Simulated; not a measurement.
# CH5BFInS at 2 levels of theory: results, times and hardware

CH5BFInS has 10 atoms, and is taken here with a charge of −1 and with spin multiplicity 2. A run at the ωB97X/STO-3G level (56 basis functions) finished in 3.6 s, on 4 threads of an Arm Neoverse V2.

Neighbour distances include: In–F 1.97 Å, In–C 2.17 Å, In–B 2.73 Å, B–S 1.80 Å. Single points, run with an electronic-structure code. Settings: unrestricted. Each run used 4 threads of an Arm Neoverse V2.
- RPBE-D4 (def2-TZVPD, 261 functions; core potential; also forces): 14 s; energy −754.34685 hartree
- ωB97X (STO-3G, 56 functions): 3.6 s; energy −6242.25047 hartree

No ratio is drawn from the two times, since the runs differ in settings.

The ωB97X/STO-3G run was launched with `dft run in.yaml --threads 4 --pin off --events-out ev --progress --plain --max-ram 10444MiB`.

Each time is the wall time of a single run on a shared host, where other jobs can slow it. The times of the program are those of a development build of December 2026. Unless noted, its times include a search for a lower state from other starts. The results hold for the settings shown, and need not be converged.
